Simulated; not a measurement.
# How long does r²SCAN take for Sr4OBr6?

The system is a periodic cell of composition Sr4OBr6. A run at the r²SCAN level (22 atoms, 2×2×3 k mesh) finished in 1.8 min, on 1 thread of an Intel Xeon Platinum 8259CL (Cascade Lake).

Cell: 22 atoms, space group P4_2/nmc, edges of 9.746, 9.746 and 7.358 Å, angles of 90°, 31.77 Å³ per atom. Single points with forces, stress, populations and field gradients, computed with an electronic-structure code. Settings: a 2×2×3 k mesh; no spin polarisation. Each one ran with 1 thread of an Intel Xeon Platinum 8259CL (Cascade Lake).

| Method | Basis | Gap (eV) | Pressure (GPa) | Largest force (eV/Å) | Wall time | Notes |
| --- | --- | --- | --- | --- | --- | --- |
| PBE | PAW, 420 eV | 3.48 | −0.3 | 0.101 | 57 s | also fields on a grid |
| r²SCAN | PAW, 500 eV | 4.04 | −1.0 | 0.133 | 1.8 min |  |

No ratio is drawn from the two times, since the runs differ in settings.

The r²SCAN run was launched with `dft run input.yaml --threads 1 --pin off --max-ram 2560MiB --backend cpu --events-out ev --progress --plain --runs-dir out`.

Each time is the wall time of a single run on a shared host, where other jobs can slow it. The program was a development build of December 2026, and later builds may differ in speed. Gaps are read on the k mesh, which can miss the band edges. The results hold for the settings shown, and need not be converged.
